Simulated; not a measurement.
Timings for CH4ClInO2: LDA, CCSD(T) and more

CH4ClInO2 (SMILES C[O][In]([OH])[Cl]) has 9 atoms, and is taken here as neutral and with spin multiplicity 1. A run at the CCSD(T)/def2-TZVPP level (241 basis functions) took 2.3 min, on 4 threads of an Intel Xeon at 2.8 GHz.

Neighbour distances include: In–Cl 2.31 Å, In–O 1.96 to 1.97 Å, C–O 1.41 Å, O–H 0.96 Å. Single points, computed with an electronic-structure code. Settings: core potential. Each run used 4 threads of an Intel Xeon at 2.8 GHz.

Method        Basis                       Energy (hartree)  Correlation energy (hartree)  HOMO–LUMO gap (eV)  Dipole (D)  Wall time  Notes
LDA           def2-TZVPP (241 functions)  −838.20486        –                             3.20                –           1.4 s
BLYP-D4       def2-TZVPP (241 functions)  −841.38629        –                             3.28                –           2.1 s
B97M-V        def2-TZVPP (241 functions)  −841.29844        –                             3.85                –           8.0 s
r²SCAN-D4     def2-TZVPP (241 functions)  −841.40754        –                             3.87                1.82        4.2 s      also forces
CAM-B3LYP-D4  def2-TZVPP (241 functions)  −841.39084        –                             8.19                –           3.7 s
HSE06-D4      def2-TZVPP (241 functions)  −841.08650        –                             5.00                –           3.3 s
PBE0-D4       def2-TZVPP (241 functions)  −841.10471        –                             5.78                –           2.9 s
B2PLYP        def2-TZVPP (241 functions)  −840.98753        –                             –                   –           5.5 s      12 frozen orbitals
MP2           def2-QZVPP (443 functions)  −840.20772        −1.38584                      –                   –           18 s       12 frozen orbitals
RPA@PBE       def2-TZVPP (241 functions)  −840.44528        −1.72610                      –                   –           6.5 s      12 frozen orbitals
CCSD(T)       def2-TZVPP (241 functions)  −839.98702        −1.18920                      –                   –           2.3 min    12 frozen orbitals

At the same numerical settings on the same kind of machine, B2PLYP/def2-TZVPP took about 4.1 times as long as LDA/def2-TZVPP, RPA@PBE/def2-TZVPP about 4.8 times and CCSD(T)/def2-TZVPP about 100 times. No ratio to LDA/def2-TZVPP is drawn for r²SCAN-D4/def2-TZVPP or MP2/def2-QZVPP, since the runs differ in settings.

The CCSD(T)/def2-TZVPP run was launched with:
    dft run in.yaml --threads 4 --pin off --events-out ev --progress --plain --max-ram 10444MiB

Times are wall-clock times, each measured once on a host shared with other jobs, which makes it rough. The times of the program are those of a development build of December 2026. Unless noted, its times include a search for a lower state from other starts. Results belong to these settings; their convergence is not shown here.
